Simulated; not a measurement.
# Timings for HgO: PBE, HSE06 and more

The system is a crystal of composition HgO. A run at the HSE06 level (2 atoms, 4×4×4 k mesh) needed 3.9 s, on 4 threads of an Arm Neoverse V1. Every run below took under five minutes.

Cell: 2 atoms, space group Fm-3m, edges of 3.434 Å, angles of 60°, 14.32 Å³ per atom. Single points, computed with an electronic-structure code. Settings: no spin polarisation.

| Method | Basis | k mesh | Gap (eV) | Pressure (GPa) | Wall time | Hardware | Notes |
| --- | --- | --- | --- | --- | --- | --- | --- |
| PBE | PAW, 420 eV | 6×6×6 | none | 5.0 | 0.35 s | 4 threads, Arm Neoverse V1 | also forces and stress |
| r²SCAN | PAW, 500 eV | 8×8×8 | none | – | 67 s | 4 threads, Arm Neoverse N1 | also optical spectra |
| HSE06 | PAW, 420 eV | 4×4×4 | none | −0.8 | 3.9 s | 4 threads, Arm Neoverse V1 | also forces and stress |

No ratio to PBE is drawn for r²SCAN or HSE06, since the runs differ in hardware or settings.

The HSE06 run was launched with `dft run input.yaml --threads 4 --pin off --max-ram 3686MiB --backend cpu --events-out ev --progress --plain --runs-dir out`.

Times are wall-clock times, each measured once on a host shared with other jobs, which makes it rough. The program was a development build of December 2026, and later builds may differ in speed. The 4×4×4 mesh is coarse, and a denser one would cost more. The results hold for the settings shown, and need not be converged.
